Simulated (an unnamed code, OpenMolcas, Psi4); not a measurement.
# Timings for BaF: PBE, CCSD(T) and more

BaF (SMILES [F][Ba]) has 2 atoms, and is taken here as neutral and with spin multiplicity 2. A run at the CCSD(T)/def2-TZVP level (71 basis functions) needed 6.9 s in the unnamed code, on 1 thread of an Arm Neoverse V1.

Neighbour distances: Ba–F 2.15 Å. Single points, run with the unnamed code. Settings: def2-TZVP (71 functions); unrestricted; core potential. Each one ran with 1 thread of an Arm Neoverse V1.

| Method | Energy (hartree) | Correlation energy (hartree) | Wall time | Notes |
| --- | --- | --- | --- | --- |
| BLYP | −125.41506 | – | 8.1 s |  |
| PBE | −125.36588 | – | 7.2 s |  |
| r²SCAN | −125.40622 | – | 16 s |  |
| HF | −124.66663 | – | 1.5 s |  |
| B3LYP | −125.45340 | – | 11 s |  |
| PBE0 | −125.34051 | – | 12 s |  |
| ωB97M-V | −125.33733 | – | 2.0 min |  |
| B2PLYP | −125.29811 | – | 13 s | 1 frozen orbital |
| MP2 | −125.08428 | −0.41765 | 1.4 s | 1 frozen orbital |
| RPA@PBE | −125.28772 | −0.64657 | 9.9 s | 1 frozen orbital |
| CCSD(T) | −125.10679 | −0.44017 | 6.9 s | 1 frozen orbital |

No ratio to PBE is drawn for the higher levels, because of different settings or searches for a lower state. MP2 gives 95 % of the correlation energy of CCSD(T).

Neighbour distances at the start: Ba–F 2.16 Å. Geometry optimisations, computed with the unnamed code. Settings: unrestricted.

| Method | Basis | Energy (hartree) | Correlation energy (hartree) | Dipole (D) | Wall time | Hardware | Notes |
| --- | --- | --- | --- | --- | --- | --- | --- |
| PBE | def2-QZVPPD (126 functions) | −125.37574 | – | 2.94 | 5.5 s | 4 threads, Arm Neoverse V1 | core potential |
| r²SCAN | def2-QZVPPD (126 functions) | −125.41550 | – | 2.96 | 9.4 s | 4 threads, Arm Neoverse V1 | core potential |
| PBE0 | def2-QZVPPD (126 functions) | −125.35001 | – | 2.79 | 5.9 s | 4 threads, Arm Neoverse V1 | core potential |
| MP2 | aug-cc-pwCVTZ_aug-cc-pwCVTZ-X2C-on-Ba | −8232.10981 | −0.46094 | – | 28 s | 8 threads, Arm Neoverse V1 | 24 frozen orbitals; scalar-relativistic |
| CCSD(T) | aug-cc-pwCVTZ_aug-cc-pwCVTZ-X2C-on-Ba | −8232.13192 | −0.48304 | – | 8.8 min | 8 threads, Arm Neoverse V1 | 24 frozen orbitals; scalar-relativistic |

No ratio to PBE/def2-QZVPPD is drawn for the higher levels, because of different hardware or settings or possibly different numbers of steps. MP2/aug-cc-pwCVTZ_aug-cc-pwCVTZ-X2C-on-Ba gives 95 % of the correlation energy of CCSD(T)/aug-cc-pwCVTZ_aug-cc-pwCVTZ-X2C-on-Ba.

Neighbour distances: Ba–F 2.15 Å. Single points, computed with Psi4 1.11. Settings: def2-TZVP (71 functions); unrestricted; core potential. Each run used 1 thread of an Intel Xeon at 2.5 GHz (Skylake/Cascade Lake).

| Method | Energy (hartree) | Correlation energy (hartree) | Dipole (D) | Notes |
| --- | --- | --- | --- | --- |
| BLYP | −125.41506 | – | 3.16 | also forces |
| M06-L | −125.41315 | – | 2.58 | also forces |
| HF | −124.66663 | – | 2.39 | also forces |
| M06-2X | −125.33025 | – | 3.08 | also forces |
| B2PLYP | −125.29813 | – | – | 1 frozen orbital; density fitting for correlation |
| MP2 | −125.08428 | −0.41765 | – | 1 frozen orbital |
| MP3 | −125.08869 | −0.42206 | – | 1 frozen orbital |
| CCSD(T) | −125.10680 | −0.44017 | – | 1 frozen orbital |

MP2 gives 95 % of the correlation energy of CCSD(T).

The geometry is the same as just above. Single points, run with OpenMolcas 26.06. Settings: def2-TZVP (71 functions); core potential. Each one ran with 1 thread of an Arm Neoverse V1.

| Method | Energy (hartree) | Dipole (D) | Notes |
| --- | --- | --- | --- |
| PBE | −125.36587 | 2.92 | unrestricted; also forces |
| r²SCAN | −125.40614 | 2.99 | unrestricted; also forces |
| HF | −124.66663 | 2.39 | unrestricted; also forces |
| PBE0 | −125.34051 | 2.88 | unrestricted; also forces |
| CCSD(T) | −125.10679 | – | 1 frozen orbital; restricted open-shell |

The CCSD(T)/def2-TZVP (unnamed code) run was launched with `dft run run.yaml --threads 1 --pin off --max-ram 3480MiB --events-out events.jsonl --progress --plain --runs-dir runs`.

Each time is the wall time of a single run on a host shared with other jobs, which makes it rough. The unnamed code was a development build of December 2026, and later builds may differ in speed. Unless noted, its times include a search for a lower state from other starts. The results hold for the settings shown, and need not be converged.
